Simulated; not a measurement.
# Timings for CH5As: PBE, CCSD(T) and more

CH5As has 7 atoms, and is taken here as neutral and with spin multiplicity 3, which need not be its ground state. A run at the CCSD(T)/def2-TZVPP level (149 basis functions) finished in 58 s, on 2 threads of an Intel Xeon at 2.7 GHz. Every run below took under a minute.

Neighbour distances: C–As 1.97 Å, As–H 1.52 Å, C–H 1.09 Å. Single points, run with an electronic-structure code. Settings: def2-TZVP (109 functions); unrestricted; no search from other starts. Hardware for each run: 4 threads of an Arm Neoverse V1.

| Method | Energy (hartree) | Wall time | Notes |
| --- | --- | --- | --- |
| PBE-D4 | −2276.39575 | 1.9 s | started from an earlier run |
| r²SCAN-D4 | −2276.75459 | 6.0 s | started from an earlier run |
| PBE0-D4 | −2276.46836 | 3.2 s |  |

No ratio to PBE-D4 is drawn for r²SCAN-D4 or PBE0-D4, because of different settings or a start from an earlier run.

Another geometry was used too. Neighbour distances: C–As 1.95 Å, As–H 1.66 to 1.67 Å, C–H 1.09 Å. Single point, run with an electronic-structure code. Settings: def2-TZVPP (149 functions); unrestricted. CCSD(T) (10 frozen orbitals) took 58 s on 2 threads of an Intel Xeon at 2.7 GHz. Result: energy −2275.37222 hartree, correlation energy −0.48632 hartree.

The CCSD(T)/def2-TZVPP run was launched with `dft run input.yaml --threads 2 --pin off --max-ram 4350MiB --events-out events.jsonl --progress --plain --runs-dir runs`.

Each time is the wall time of a single run on a shared host, where other jobs can slow it. The program was a development build of December 2026, and later builds may differ in speed. Unless noted, its times include a search for a lower state from other starts. Results belong to these settings; their convergence is not shown here.
